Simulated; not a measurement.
# Si2NH3SClF: results and run times by method

Si2NH3SClF (SMILES N[SiH]1S[Si]1(F)Cl) has 9 atoms, and is taken here as neutral and with spin multiplicity 1. A run at the CCSD(T)/def2-TZVPP level (272 basis functions) finished in 53 s, on 4 threads of an Intel Xeon 6975P-C (Granite Rapids). Every run below took under a minute.

Neighbour distances include: Si–Cl 2.04 Å, Si–S 2.11 to 2.20 Å, Si–Si 2.23 Å, Si–F 1.59 Å. Single points, run with an electronic-structure code. Each one ran with 4 threads of an Intel Xeon 6975P-C (Granite Rapids).

| Method | Basis | Energy (hartree) | Correlation energy (hartree) | HOMO–LUMO gap (eV) | Dipole (D) | Wall time | Notes |
| --- | --- | --- | --- | --- | --- | --- | --- |
| LDA | def2-TZVPP (272 functions) | −1587.84502 | – | 4.31 | – | 1.0 s |  |
| BLYP-D4 | def2-TZVPP (272 functions) | −1594.07115 | – | 4.44 | – | 1.4 s |  |
| B97M-V | def2-TZVPP (272 functions) | −1593.67931 | – | 4.82 | – | 4.5 s |  |
| r²SCAN-D4 | def2-TZVPP (272 functions) | −1593.91568 | – | 4.85 | 3.44 | 3.0 s | also forces |
| BHLYP-D4 | def2-TZVPP (272 functions) | −1594.03071 | – | 8.27 | – | 2.7 s |  |
| HSE06-D4 | def2-TZVPP (272 functions) | −1593.37387 | – | 5.56 | – | 2.9 s |  |
| PBE0-D4 | def2-TZVPP (272 functions) | −1593.40891 | – | 6.32 | – | 2.6 s |  |
| PBE-QIDH | def2-TZVPP (272 functions) | −1593.04190 | – | – | – | 4.1 s | 22 frozen orbitals |
| MP2 | def2-QZVPP (484 functions) | −1592.02723 | −1.14168 | – | – | 15 s | 22 frozen orbitals |
| RPA@PBE | def2-TZVPP (272 functions) | −1592.44083 | −1.68645 | – | – | 3.4 s | 22 frozen orbitals |
| CCSD(T) | def2-TZVPP (272 functions) | −1591.97677 | −1.14050 | – | – | 53 s | 22 frozen orbitals |

On like hardware and at like settings, PBE-QIDH/def2-TZVPP took about 4.1 times as long as LDA/def2-TZVPP, RPA@PBE/def2-TZVPP about 3.4 times and CCSD(T)/def2-TZVPP about 53 times. No ratio to LDA/def2-TZVPP is drawn for r²SCAN-D4/def2-TZVPP or MP2/def2-QZVPP, since the runs differ in settings.

The CCSD(T)/def2-TZVPP run was launched with `dft run in.yaml --threads 4 --pin off --events-out ev --progress --plain --max-ram 10444MiB`.

Each time is the wall time of a single run on a host shared with other jobs, which makes it rough. The times of the program are those of a development build of December 2026. Unless noted, its times include a search for a lower state from other starts. Results belong to these settings; their convergence is not shown here.
